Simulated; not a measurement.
# How long does r²SCAN take for RbHg3?

The system is a crystal of composition RbHg3. A relaxation of cell and atoms at the r²SCAN level (8 atoms, 6×6×6 k mesh) finished in 51 s, on 1 thread of an AMD EPYC 9R45 (Zen 5). Every run below took under five minutes.

Starting cell: 8 atoms, space group Pm-3n, edges of 6.456 Å, angles of 90°, 33.63 Å³ per atom. Relaxations of cell and atoms, computed with an electronic-structure code. Settings: a 6×6×6 k mesh; no spin polarisation.

| Method | Basis | Relaxed volume (Å³/atom) | Gap (eV) | Wall time | Hardware |
| --- | --- | --- | --- | --- | --- |
| PBE | PAW, 420 eV | 35.85 | none | 3.5 min | 1 thread, Intel Xeon Platinum 8259CL (Cascade Lake) |
| r²SCAN | PAW, 500 eV | 32.73 | none | 51 s | 1 thread, AMD EPYC 9R45 (Zen 5) |

No ratio is drawn from the two times, since the runs differ in hardware and settings.

The r²SCAN run was launched with `dft run input.yaml --threads 1 --pin off --max-ram 3072MiB --backend cpu --events-out ev --progress --plain --runs-dir out`.

Times are wall-clock times, each measured once on a shared host, where other jobs can slow it. The times of the program are those of a development build of December 2026. Results belong to these settings; their convergence is not shown here.
